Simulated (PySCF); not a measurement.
# How long does M06-L take for DyS2?

DyS2 has 3 atoms, and is taken here with a charge of +1 and with spin multiplicity 1. A run at the M06-L level (69 basis functions) needed 2.8 s in PySCF, on 2 threads of an Arm Neoverse V1, building on an earlier run. Every run below took under ten seconds.

Neighbour distances: Dy–S 2.41 Å, S–S 2.15 Å. Single points with forces, computed with PySCF 2.14.0. Settings: Dy lcecp-1-SVP with ECP55, S def2-SVP (69 functions); density fitting; 9 f electrons in the core, outside the multiplicity; started from an earlier run. Each run used 2 threads of an Arm Neoverse V1.

| Method | Energy (hartree) | HOMO–LUMO gap (eV) | Wall time |
| --- | --- | --- | --- |
| BP86 | −833.16635 | 1.81 | 2.4 s |
| M06-L | −833.03749 | 2.57 | 2.8 s |
| TPSS | −833.07812 | 1.90 | 2.9 s |
| HF | −831.27720 | 7.43 | 1.3 s |

No ratio to BP86 is drawn for M06-L or TPSS, because of a start from an earlier run.

The M06-L run was launched with `OMP_NUM_THREADS=2 python run.py`.

Each time is the wall time of a single run on a shared host, where other jobs can slow it. Results belong to these settings; their convergence is not shown here.
